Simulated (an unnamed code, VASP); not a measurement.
The cost of calculations on ZnGa2O4

The system is a crystal of composition ZnGa2O4. A run at the HSE06 level (14 atoms, 4×4×4 k mesh) needed 98 s in the unnamed code, on 8 threads of an Arm Neoverse V1.

Cell: 14 atoms, space group Fd-3m, edges of 5.889 Å, angles of 60°, 10.31 Å³ per atom. Single points with forces, stress and bands on a path, run with the unnamed code. Settings: no spin polarisation.

Method  Basis        k mesh  Gap (eV)  Pressure (GPa)  Largest force (eV/Å)  Wall time  Hardware                                            Notes
PBE     PAW, 420 eV  6×6×6   2.65      8.3             0.213                 5.2 s      8 threads, Arm Neoverse V1                          also fields on a grid
r²SCAN  PAW, 500 eV  6×6×6   3.25      0.0             0.000                 5.5 s      8 threads, Arm Neoverse V1                          also fields on a grid
HF      PAW, 420 eV  4×4×4   13.48     −1.9            0.667                 1.8 min    8 threads, Arm Neoverse V1
HSE06   PAW, 420 eV  4×4×4   4.40      0.4             0.116                 98 s       8 threads, Arm Neoverse V1
PBE0    PAW, 420 eV  4×4×4   5.11      0.2             0.113                 99 s       8 threads, Arm Neoverse V1
PBE0    PAW, 420 eV  4×4×4   5.11      0.2             0.113                 1.8 min    1 × NVIDIA H100 + 2 threads, AMD EPYC 7R13 (Zen 3)

At the same numerical settings on the same kind of machine, PBE0 (CPU) took about 0.90 times as long as HF. A ratio under one can come from fewer iterations or a quieter host. No ratio to HF is drawn for PBE0 (GPU), since the runs differ in hardware.

Starting cell: 14 atoms, space group Fd-3m, edges of 5.899 Å, angles of 60°, 10.37 Å³ per atom. Relaxations of cell and atoms, run with VASP 6.6.1. Settings: plane waves to 600 eV with PAW (Ga_d, O, Zn); a 6×6×6 k mesh; no spin polarisation. Hardware for each run: 4 MPI ranks on an Intel Xeon 6975P-C (Granite Rapids).

Method      Relaxed volume (Å³/atom)  Gap (eV)
PBE-D3(BJ)  10.61                     2.43
r²SCAN      10.37                     3.21

The cell relaxes to 10.37 Å³ per atom with r²SCAN, against 10.61 with PBE-D3(BJ).

The HSE06 run was launched with:
    dft run input.yaml --threads 8 --pin off --max-ram 20275MiB --backend cpu --events-out ev --progress --plain --runs-dir out

Each time is the wall time of a single run on a host shared with other jobs, which makes it rough. Other jobs may have used the GPU too. The times of the unnamed code are those of a development build of December 2026. Gaps are read on the k mesh, which can miss the band edges. Results belong to these settings; their convergence is not shown here.
